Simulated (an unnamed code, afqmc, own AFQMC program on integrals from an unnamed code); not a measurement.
GeSiO: results and run times by method

GeSiO has 3 atoms, and is taken here as neutral and with spin multiplicity 1. A run at the CCSDT(Q)/cc-pVDZ level (59 basis functions) took 29 s in the unnamed code, on 1 thread of an Arm Neoverse V1.

Neighbour distances: Ge–Si 2.35 Å, Si–O 1.56 Å. The geometry need not be a minimum. Single points, run with the unnamed code. Settings: cc-pVDZ (59 functions). Each run used 1 thread of an Arm Neoverse V1.

Method    Energy (hartree)  Correlation energy (hartree)  Wall time  Notes
PBE       −2441.11501       –                             28 s       unrestricted
r²SCAN    −2441.57180       –                             84 s       unrestricted
HF        −2439.07646       –                             25 s       unrestricted
B3LYP     −2441.70532       –                             24 s       unrestricted
PBE0      −2441.17581       –                             31 s       unrestricted
ωB97M-V   −2441.49130       –                             2.0 min    unrestricted
B2PLYP    −2441.04370       –                             30 s       20 frozen orbitals; unrestricted
RPA@PBE   −2439.57799       −0.54814                      49 s       20 frozen orbitals; unrestricted
CCSD(T)   −2439.42730       −0.38516                      10 s       20 frozen orbitals
CCSDT(Q)  −2439.43580       −0.39365                      29 s       20 frozen orbitals

At the same numerical settings on the same kind of machine, CCSDT(Q) took about 2.8 times as long as CCSD(T). ⟨S²⟩ of the unrestricted determinant reaches 1.02, against 0.00 for a pure spin state. CCSDT(Q) lies 8.50 millihartree below CCSD(T).

Another geometry was used too. Neighbour distances: Si–O 1.52 Å. No bond of normal length joins Ge and SiO, which come within 4.36 Å. The geometry need not be a minimum. Single point, computed with afqmc (an in-house AFQMC program). Settings: cc-pVDZ (59 functions); 14 correlated electrons; integrals made beforehand. AFQMC/HF (phaseless, with the HF trial state; statistical error 6.03 millihartree) result: energy −2439.40591 hartree.

The CCSDT(Q) run was launched with:
    dft run in.yaml --threads 1 --pin off --events-out ev --progress --plain --max-ram 2393MiB

Each time is the wall time of a single run on a shared host, where other jobs can slow it. The times of the unnamed code are those of a development build of December 2026. Unless noted, its times include a search for a lower state from other starts. The results hold for the settings shown, and need not be converged.
